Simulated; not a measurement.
# B7Ge at 3 levels of theory: results, times and hardware

B7Ge has 8 atoms, and is taken here with a charge of −1 and with spin multiplicity 3, which need not be its ground state. A run at the B3LYP-D4/def2-TZVPD level (313 basis functions) took 48 s, on 4 threads of an Arm Neoverse V2, building on an earlier run. Every run below took under a minute.

Neighbour distances: B–Ge 1.97 to 2.38 Å, B–B 1.56 to 1.84 Å. Single points, run with an electronic-structure code. Settings: def2-TZVPD (313 functions); unrestricted; no search from other starts. Each one ran with 4 threads of an Arm Neoverse V2.
- PBE-D4 (started from an earlier run): 9.5 s; energy −2250.30096 hartree
- B3LYP-D4 (started from an earlier run): 48 s; energy −2250.92479 hartree
- PBE0-D4: 54 s; energy −2250.36923 hartree

No ratio to PBE-D4 is drawn for B3LYP-D4 or PBE0-D4, because of different settings or a start from an earlier run. The highest filled level lies above zero in at least one run, where the extra charge is then held only by the finite basis.

The B3LYP-D4 run was launched with `dft run in.yaml --threads 4 --pin off --events-out ev --progress --plain --max-ram 4787MiB`.

Each time is the wall time of a single run on a shared host, where other jobs can slow it. The program was a development build of December 2026, and later builds may differ in speed. The results hold for the settings shown, and need not be converged.
